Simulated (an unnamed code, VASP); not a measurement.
# What r²SCAN cost for InSb2N3

The system is a crystal of composition InSb2N3. A relaxation of cell and atoms at the r²SCAN+rVV10 level (6 atoms, 12×12×4 k mesh) needed 55 s in the unnamed code, on 2 threads of an AMD EPYC 7R13 (Zen 3).

Starting cell: 6 atoms, space group P-3m1, edges of 3.439, 3.439 and 8.373 Å, angles of 90°, 90° and 120°, 14.29 Å³ per atom. Relaxation of cell and atoms, computed with the unnamed code. Settings: plane waves to 500 eV with PAW; a 12×12×4 k mesh; no spin polarisation. r²SCAN+rVV10 took 55 s on 2 threads of an AMD EPYC 7R13 (Zen 3). Result: relaxed volume 14.39 Å³/atom, no gap.

The cell is the same as at the start above. Single point with forces and stress, computed with VASP 6.6.1. Settings: plane waves to 600 eV with PAW (In_d, N, Sb); a 6×6×2 k mesh; no spin polarisation; PBEsol with 1 MPI rank on an Intel Xeon. Result: no gap, pressure −0.4 GPa, largest force 0.035 eV/Å.

The r²SCAN+rVV10 run was launched with `dft run input.yaml --threads 2 --pin off --max-ram 29491MiB --backend cpu --events-out ev --progress --plain --runs-dir out`.

Each time is the wall time of a single run on a host shared with other jobs, which makes it rough. The unnamed code was a development build of December 2026, and later builds may differ in speed. The results hold for the settings shown, and need not be converged.
